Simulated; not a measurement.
# What HF and r²SCAN cost for LiBH2SeO2

LiBH2SeO2 has 7 atoms, and is taken here as neutral and with spin multiplicity 1. A run at the r²SCAN-D4/def2-SVP level (93 basis functions) finished in 2.0 s, on 1 thread of an Intel Xeon Platinum 8488C (Sapphire Rapids). Every run below took under ten seconds.

Neighbour distances include: Se–O 1.93 Å, B–Se 2.11 Å, Li–Se 2.56 Å, B–O 1.40 to 1.44 Å. Single points, run with an electronic-structure code. Each one ran with 1 thread of an Intel Xeon Platinum 8488C (Sapphire Rapids).

| Method | Basis | Energy (hartree) | Wall time | Notes |
| --- | --- | --- | --- | --- |
| r²SCAN-D4 | def2-SVP (93 functions) | −2585.17142 | 2.0 s | no search from other starts |
| HF | STO-3G (40 functions) | −2554.29324 | 0.32 s |  |

No ratio is drawn from the two times, since the runs differ in settings.

The r²SCAN-D4/def2-SVP run was launched with `dft run input.yaml --threads 1 --pin off --max-ram 2610MiB --events-out events.jsonl --progress --plain --runs-dir runs`.

Times are wall-clock times, each measured once on a host shared with other jobs, which makes it rough. The program was a development build of December 2026, and later builds may differ in speed. Unless noted, its times include a search for a lower state from other starts. The results hold for the settings shown, and need not be converged.
